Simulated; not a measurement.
How long does r²SCAN take for C2H6AgClSi?

C2H6AgClSi has 11 atoms, and is taken here as neutral and with spin multiplicity 1. A run at the r²SCAN-D4/def2-SVP level (125 basis functions) needed 4.8 s, on 2 threads of an Intel Xeon at 2.5 GHz (Skylake/Cascade Lake).

Neighbour distances include: Ag–Cl 2.48 Å, Ag–Si 2.45 Å, C–Cl 1.77 Å, Si–C 1.93 to 1.94 Å. No bond of normal length joins C2H5AgClSi and H, which come within 0.88 Å. Single points, computed with an electronic-structure code. Each one ran with 2 threads of an Intel Xeon at 2.5 GHz (Skylake/Cascade Lake).

Method     Basis                     Energy (hartree)  Wall time  Notes
r²SCAN-D4  def2-SVP (125 functions)  −975.99262        4.8 s      no search from other starts; core potential
HF         STO-3G (61 functions)     −5964.86653       2.6 s

No cost ratio is given, since the runs differ in settings.

The r²SCAN-D4/def2-SVP run was launched with:
    dft run input.yaml --threads 2 --pin off --max-ram 4350MiB --events-out events.jsonl --progress --plain --runs-dir runs

Each time is the wall time of a single run on a host shared with other jobs, which makes it rough. The program was a development build of December 2026, and later builds may differ in speed. Unless noted, its times include a search for a lower state from other starts. Results belong to these settings; their convergence is not shown here.
